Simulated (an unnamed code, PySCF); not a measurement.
What r²SCAN and CCSD(T) cost for C4H9ClO2S

C4H9ClO2S (SMILES CCCCS(=O)(=O)Cl) has 17 atoms, and is taken here as neutral and with spin multiplicity 1. A run at the CCSD(T)/def2-SVP level (165 basis functions) took 75 s in the unnamed code, on 4 threads of an Arm Neoverse V1.

Neighbour distances include: S–Cl 2.14 Å, S–O 1.46 Å, C–S 1.81 Å, C–C 1.52 to 1.53 Å. Single points, run with the unnamed code. Each one ran with 4 threads of an Arm Neoverse V1.

Method   Basis                       Energy (hartree)  Correlation energy (hartree)  Wall time  Notes
MP2      def2-TZVPP (396 functions)  −1165.14161       −1.56739                      17 s       16 frozen orbitals
CCSD(T)  def2-SVP (165 functions)    −1164.20626       −1.34377                      75 s       16 frozen orbitals

No ratio is drawn from the two times, since the runs differ in settings.

Another geometry was used too. Neighbour distances include: S–Cl 2.04 Å, S–O 1.43 Å, C–S 1.81 Å, C–C 1.51 to 1.53 Å. NMR calculation with field gradients, run with PySCF 2.14.0 (with in-house routines). Settings: pcSseg-1 (195 functions); density fitting; PBE0. Result: mean C shielding 149.2 ppm, mean H shielding 29.83 ppm, HOMO–LUMO gap 7.68 eV.

Neighbour distances include: S–Cl 2.04 Å, S–O 1.43 Å, C–S 1.81 Å, C–C 1.51 to 1.53 Å. Single point, run with the unnamed code. Settings: def2-SVP (165 functions); no search from other starts. r²SCAN-D4 took 3.6 s on 4 threads of an Arm Neoverse V1. Result: energy −1165.90625 hartree.

The CCSD(T)/def2-SVP run was launched with:
    dft run input.yaml --threads 4 --pin off --max-ram 7830MiB --events-out events.jsonl --progress --plain --runs-dir runs

Times are wall-clock times, each measured once on a host shared with other jobs, which makes it rough. The unnamed code was a development build of December 2026, and later builds may differ in speed. Unless noted, its times include a search for a lower state from other starts. Results belong to these settings; their convergence is not shown here.
